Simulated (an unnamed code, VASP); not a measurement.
# MoRe2 at 2 levels of theory: results, times and hardware

The system is a crystal of composition MoRe2. A run at the r²SCAN level (3 atoms, 12×12×14 k mesh) needed 22 s in the unnamed code, on 1 thread of an Intel Xeon Platinum 8375C (Ice Lake).

Starting cell: 3 atoms, space group P-3m1, edges of 4.464, 4.464 and 2.655 Å, angles of 90°, 90° and 120°, 15.27 Å³ per atom. Relaxation of cell and atoms, computed with VASP 6.6.1. Settings: plane waves to 600 eV with PAW (Mo_sv, Re); a 12×12×14 k mesh; no spin polarisation; PBE. Result: relaxed volume 15.28 Å³/atom, no gap.

A busy host probably lengthened the run of PBE.

Another cell: 3 atoms, space group P-3m1, edges of 4.420, 4.420 and 2.710 Å, angles of 90°, 90° and 120°, 15.28 Å³ per atom. Single point with forces and stress, run with the unnamed code. Settings: plane waves to 500 eV with PAW; a 12×12×14 k mesh; no spin polarisation. r²SCAN took 22 s on 1 thread of an Intel Xeon Platinum 8375C (Ice Lake). Result: no gap, pressure −4.7 GPa, largest force 0.009 eV/Å.

The r²SCAN run was launched with `dft run input.yaml --threads 1 --pin off --max-ram 2560MiB --backend cpu --events-out ev --progress --plain --runs-dir out`.

Each time is the wall time of a single run on a host shared with other jobs, which makes it rough. The times of the unnamed code are those of a development build of December 2026. The results hold for the settings shown, and need not be converged.
